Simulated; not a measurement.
# The cost of calculations on CNSeSn

CNSeSn (SMILES [Se]=[C][N]=[Sn]) has 4 atoms, and is taken here as neutral and with spin multiplicity 2. A run at the r²SCAN-D4/def2-SVP level (86 basis functions) finished in 38 s, on 1 thread of an Intel Xeon at 2.5 GHz (Skylake/Cascade Lake). Every run below took under a minute.

Neighbour distances: Sn–N 1.99 Å, C–Se 1.69 Å, C–N 1.20 Å. Single points, run with an electronic-structure code. Settings: unrestricted. Each one ran with 1 thread of an Intel Xeon at 2.5 GHz (Skylake/Cascade Lake).
- r²SCAN-D4 (def2-SVP, 86 functions; no search from other starts; core potential): 38 s; energy −2708.36365 hartree
- HF (STO-3G, 55 functions): 46 s; energy −8427.97588 hartree

No cost ratio is given, since the runs differ in settings.

The r²SCAN-D4/def2-SVP run was launched with `dft run input.yaml --threads 1 --pin off --max-ram 2610MiB --events-out events.jsonl --progress --plain --runs-dir runs`.

Times are wall-clock times, each measured once on a host shared with other jobs, which makes it rough. The times of the program are those of a development build of December 2026. Unless noted, its times include a search for a lower state from other starts. The results hold for the settings shown, and need not be converged.
